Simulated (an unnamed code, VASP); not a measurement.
# How long does r²SCAN take for NaTaCl6?

The system is a crystal of composition NaTaCl6. A relaxation of cell and atoms at the r²SCAN+rVV10 level (8 atoms, 6×6×2 k mesh) finished in 2.2 h in VASP, with 1 MPI rank on an Intel Xeon.

Starting cell: 8 atoms, space group P4/mmm, edges of 4.241, 4.241 and 10.701 Å, angles of 90°, 24.06 Å³ per atom. Relaxation of cell and atoms, computed with VASP 6.6.1. Settings: plane waves to 550 eV with PAW (Cl, Na_pv, Ta_pv); a 6×6×2 k mesh; no spin polarisation. r²SCAN+rVV10 took 2.2 h with 1 MPI rank on an Intel Xeon. Result: relaxed volume 22.20 Å³/atom, no gap.

The time of r²SCAN+rVV10 includes a first relaxation with PBE, which took 21 min.

Starting cell: 8 atoms, space group P4/mmm, edges of 4.760, 4.760 and 9.386 Å, angles of 90°, 26.58 Å³ per atom. Relaxation of cell and atoms, computed with the unnamed code. Settings: plane waves to 420 eV with PAW; a 4×4×2 k mesh; no spin polarisation; PBEsol. Result: relaxed volume 24.06 Å³/atom, no gap.

Each step of the r²SCAN+rVV10 run was launched with `mpirun -np 1 vasp_std > vasp.out`.

Each time is the wall time of a single run on a shared host, where other jobs can slow it. The results hold for the settings shown, and need not be converged.
